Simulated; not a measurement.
# The cost of calculations on CH8N3Nb

CH8N3Nb has 13 atoms, and is taken here with a charge of +1 and with spin multiplicity 2. A run at the PBE0/def2-TZVPD level (260 basis functions) needed 63 s, on 2 threads of an Arm Neoverse V2. Every run below took under five minutes.

Neighbour distances: Nb–N 1.74 to 1.98 Å, Nb–C 2.18 Å, N–H 1.01 to 1.02 Å, C–H 1.10 to 1.11 Å. Single point, computed with an electronic-structure code. Settings: def2-TZVPD (260 functions); unrestricted; core potential. PBE0 took 63 s on 2 threads of an Arm Neoverse V2. Result: energy −263.76057 hartree.

Another geometry was used too. Neighbour distances: Nb–N 1.75 to 1.98 Å, Nb–C 2.18 Å, N–H 1.01 Å, C–H 1.09 to 1.10 Å. Single point, computed with an electronic-structure code. Settings: def2-SVP (127 functions); unrestricted; core potential. PBE took 8.5 s on 4 threads of an Arm Neoverse V1. Result: energy −263.55523 hartree.

The PBE0/def2-TZVPD run was launched with `dft run input.yaml --threads 2 --pin off --max-ram 6090MiB --events-out events.jsonl --progress --plain --runs-dir runs`.

Times are wall-clock times, each measured once on a host shared with other jobs, which makes it rough. The times of the program are those of a development build of December 2026. Unless noted, its times include a search for a lower state from other starts. The results hold for the settings shown, and need not be converged.
